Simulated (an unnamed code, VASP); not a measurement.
What r²SCAN cost for PtAu2O3

The system is a crystal of composition PtAu2O3. A relaxation of cell and atoms at the r²SCAN+rVV10 level (6 atoms, 6×6×8 k mesh) needed 39 min in VASP, with 1 MPI rank on an Intel Xeon.

Starting cell: 6 atoms, space group P6/mmm, edges of 5.385, 5.385 and 3.122 Å, angles of 90°, 90° and 120°, 13.06 Å³ per atom. Relaxation of cell and atoms, computed with VASP 6.6.1. Settings: plane waves to 660 eV with PAW (Au, O, Pt); a 6×6×8 k mesh; no spin polarisation. r²SCAN+rVV10 took 39 min with 1 MPI rank on an Intel Xeon. Result: relaxed volume 13.26 Å³/atom, no gap.

The time of r²SCAN+rVV10 includes a first relaxation with PBE, which took 8.9 min.

Starting cell: 12 atoms, space group P1, edges of 5.326, 5.366 and 6.219 Å, angles of 88.1°, 90.8° and 120.1°, 12.80 Å³ per atom. Relaxation of cell and atoms, run with the unnamed code. Settings: plane waves to 420 eV with PAW; a 6×6×4 k mesh; no spin polarisation; PBEsol. Result: relaxed volume 14.39 Å³/atom, no gap.

Each step of the r²SCAN+rVV10 run was launched with:
    mpirun -np 1 vasp_std > vasp.out

Times are wall-clock times, each measured once on a host shared with other jobs, which makes it rough. The unnamed code was a development build of December 2026. Results belong to these settings; their convergence is not shown here.
